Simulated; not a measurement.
# C2H4BrCu at 2 levels of theory: results, times and hardware

C2H4BrCu has 8 atoms, and is taken here as neutral and with spin multiplicity 1. A run at the r²SCAN-D4/def2-SVP level (111 basis functions) took 7.5 s, on 2 threads of an AMD EPYC (Zen 3).

Neighbour distances include: C–Br 1.89 Å, Cu–C 1.96 to 2.06 Å, C–C 1.38 Å, Cu–H 1.48 Å. Single points, computed with an electronic-structure code. Each one ran with 2 threads of an AMD EPYC (Zen 3).
- r²SCAN-D4 (def2-SVP, 111 functions; no search from other starts): 7.5 s; energy −4292.57716 hartree
- HF (STO-3G, 50 functions): 11 s; energy −4242.05452 hartree

No cost ratio is given, since the runs differ in settings.

The r²SCAN-D4/def2-SVP run was launched with `dft run input.yaml --threads 2 --pin off --max-ram 4350MiB --events-out events.jsonl --progress --plain --runs-dir runs`.

Times are wall-clock times, each measured once on a host shared with other jobs, which makes it rough. The program was a development build of December 2026, and later builds may differ in speed. Unless noted, its times include a search for a lower state from other starts. The results hold for the settings shown, and need not be converged.
